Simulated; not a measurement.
# How long does PBE0 take for CH3NSSn?

CH3NSSn has 7 atoms, and is taken here as neutral and with spin multiplicity 3, which need not be its ground state. A run at the PBE0-D4/def2-TZVP level (167 basis functions) needed 36 s, on 4 threads of an Intel Xeon at 2.5 GHz. Every run below took under a minute.

Neighbour distances: Sn–N 2.03 Å, C–S 1.58 Å, C–N 1.19 Å, Sn–H 1.70 Å. Single points, run with an electronic-structure code. Settings: def2-TZVP (167 functions); unrestricted; no search from other starts; core potential. Each run used 4 threads of an Intel Xeon at 2.5 GHz.

| Method | Energy (hartree) | Wall time | Notes |
| --- | --- | --- | --- |
| PBE-D4 | −706.74397 | 14 s | started from an earlier run |
| r²SCAN-D4 | −707.02794 | 53 s | started from an earlier run |
| PBE0-D4 | −706.78232 | 36 s |  |

No ratio to PBE-D4 is drawn for r²SCAN-D4 or PBE0-D4, because of different settings or a start from an earlier run.

The PBE0-D4 run was launched with `dft run in.yaml --threads 4 --pin off --events-out ev --progress --plain --max-ram 3916MiB`.

Times are wall-clock times, each measured once on a host shared with other jobs, which makes it rough. The times of the program are those of a development build of December 2026. The results hold for the settings shown, and need not be converged.
